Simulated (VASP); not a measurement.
# Timings for Am: LDA, r²SCAN and more

The system is a crystal of composition Am. A run at the r²SCAN+rVV10 level (1 atom, 9×9×9 k mesh) finished in 3.4 min in VASP, with 1 MPI rank on an Intel Xeon Platinum 8488C (Sapphire Rapids). Every run below took under five minutes.

Cell: 1 atom, space group Fm-3m, edges of 3.461 Å, angles of 60°, 29.30 Å³ per atom. Single points with populations, computed with VASP 6.6.1. Settings: a 9×9×9 k mesh; spin-polarised.
- LDA (plane waves to 500 eV with PAW (Am)): 39 s with 1 MPI rank on an AMD EPYC 7R43 (Zen 3); no gap, pressure −4.0 GPa, net moment 6.87 μB
- PBEsol (plane waves to 500 eV with PAW (Am)): 44 s with 1 MPI rank on an AMD EPYC 7R43 (Zen 3); no gap, pressure −1.3 GPa, net moment 6.96 μB
- r²SCAN+rVV10 (plane waves to 520 eV with PAW (Am); also fields on a grid): 3.4 min with 1 MPI rank on an Intel Xeon Platinum 8488C (Sapphire Rapids); no gap, pressure 2.8 GPa, net moment 7.19 μB

No ratio to LDA is drawn for r²SCAN+rVV10, since the runs differ in hardware and settings. The time of r²SCAN+rVV10 includes a first step with PBE, which took 38 s.

Each step of the r²SCAN+rVV10 run was launched with `mpirun -np 1 vasp_std > vasp.out`.

Each time is the wall time of a single run on a shared host, where other jobs can slow it. Some runs may not have reached the lowest state. Results belong to these settings; their convergence is not shown here.
